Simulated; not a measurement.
# BeAlSiH3 at 3 levels of theory: results, times and hardware

BeAlSiH3 (SMILES [BeH][Si][AlH2]) has 6 atoms, and is taken here as neutral and with spin multiplicity 3, which need not be its ground state. A run at the CCSD(T)/def2-TZVPP level (145 basis functions) finished in 32 s, on 2 threads of an Arm Neoverse V1. Every run below took under a minute.

Neighbour distances: Al–Si 2.39 Å, Be–Si 2.11 Å, Al–H 1.58 to 1.59 Å, Be–H 1.34 Å. Single points, computed with an electronic-structure code. Settings: unrestricted. Each one ran with 2 threads of an Arm Neoverse V1.

| Method | Basis | Energy (hartree) | Correlation energy (hartree) | Dipole (D) | Wall time | Notes |
| --- | --- | --- | --- | --- | --- | --- |
| PBE0 | def2-TZVPD (135 functions) | −548.12124 | – | 0.47 | 4.2 s | also forces |
| CCSD(T) | def2-TZVPP (145 functions) | −547.46729 | −0.28406 | – | 32 s | 10 frozen orbitals |

No ratio is drawn from the two times, since the runs differ in settings.

Another geometry was used too. Neighbour distances: Al–Si 2.37 Å, Be–Si 2.12 Å, Al–H 1.58 to 1.59 Å, Be–H 1.29 Å. Single point, computed with an electronic-structure code. Settings: def2-SVP (60 functions); unrestricted; no search from other starts. r²SCAN-D4 took 1.8 s on 2 threads of an Arm Neoverse V1. Result: energy −548.11643 hartree.

The CCSD(T)/def2-TZVPP run was launched with `dft run input.yaml --threads 2 --pin off --max-ram 4350MiB --events-out events.jsonl --progress --plain --runs-dir runs`.

Each time is the wall time of a single run on a host shared with other jobs, which makes it rough. The times of the program are those of a development build of December 2026. Unless noted, its times include a search for a lower state from other starts. Results belong to these settings; their convergence is not shown here.
